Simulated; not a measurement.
# Mg16Se3S13: results and run times by method

The system is a periodic cell of composition Mg16Se3S13. A run at the HSE06 level (64 atoms, 1×1×1 shifted k mesh) took 27 s, on one NVIDIA GB300 GPU and 8 threads of an Arm Neoverse V2.

Cell: 64 atoms, space group P1, edges of 10.470 Å, angles of 90°, 17.93 Å³ per atom. Single point with forces, populations and analysis of states, computed with an electronic-structure code. Settings: plane waves to 420 eV with PAW; a 1×1×1 shifted k mesh; no spin polarisation; symmetry off. HSE06 took 27 s on one NVIDIA GB300 GPU and 8 threads of an Arm Neoverse V2. Result: gap 4.15 eV, largest force 0.022 eV/Å.

Starting cell: 64 atoms, space group P1, edges of 10.466 Å, angles of 90°, 17.91 Å³ per atom. Relaxation of the atoms and part of the cell, computed with an electronic-structure code. Further output: populations. Settings: plane waves to 420 eV with PAW; a 1×1×1 shifted k mesh; no spin polarisation; symmetry off. PBEsol took 5.6 s on one NVIDIA GB300 GPU and 8 threads of an Arm Neoverse V2. Result: relaxed volume 17.93 Å³/atom, gap 3.08 eV.

The HSE06 run was launched with `dft run in.yaml --threads 8 --pin off --max-ram 118750MiB --runs-dir r --events-out ev --progress --plain --backend cuda --devices 0,`.

Each time is the wall time of a single run on a shared host, where other jobs can slow it. Other jobs may have used the GPU too. The program was a development build of December 2026, and later builds may differ in speed. Gaps are read on the k mesh, which can miss the band edges. The results hold for the settings shown, and need not be converged.
